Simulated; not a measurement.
# Timings for Li4F5: PBE, CCSD(T) and more

Li4F5 has 9 atoms, and is taken here with a charge of −1 and with spin multiplicity 1. A run at the CCSD(T)/def2-SVPD level (163 basis functions) needed 90 s, on 4 threads of an Arm Neoverse V1, building on an earlier run. Every run below took under five minutes.

Neighbour distances: Li–F 1.67 to 1.96 Å, Li–Li 2.32 to 2.49 Å. Single points, run with an electronic-structure code. Settings: no search from other starts; started from an earlier run. Hardware for each run: 4 threads of an Arm Neoverse V1.

| Method | Basis | Energy (hartree) | Correlation energy (hartree) | HOMO–LUMO gap (eV) | Wall time | Notes |
| --- | --- | --- | --- | --- | --- | --- |
| BLYP-D4 | def2-TZVPD (268 functions) | −530.10273 | – | 3.37 | 4.4 s |  |
| PBE-D4 | def2-TZVPD (268 functions) | −529.55469 | – | 3.42 | 3.8 s | also forces |
| r²SCAN-D4 | def2-TZVPD (268 functions) | −529.88758 | – | 4.20 | 4.7 s |  |
| BHLYP-D4 | def2-TZVPD (268 functions) | −529.94182 | – | 7.69 | 4.8 s |  |
| PBE0-D4 | def2-TZVPD (268 functions) | −529.55731 | – | 5.63 | 4.2 s |  |
| r²SCAN0-D4 | def2-TZVPD (268 functions) | −529.81414 | – | 6.14 | 7.0 s |  |
| MP2 | def2-TZVPD (268 functions) | −529.27888 | −1.51505 | – | 4.9 s | 5 frozen orbitals |
| CCSD(T) | def2-SVPD (163 functions) | −528.30828 | −1.13688 | – | 90 s | 5 frozen orbitals |

No ratio to PBE-D4/def2-TZVPD is drawn for the higher levels, since the runs differ in settings.

The CCSD(T)/def2-SVPD run was launched with `dft run in.yaml --threads 4 --pin off --events-out ev --progress --plain --max-ram 4787MiB`.

Times are wall-clock times, each measured once on a host shared with other jobs, which makes it rough. The times of the program are those of a development build of December 2026. Results belong to these settings; their convergence is not shown here.
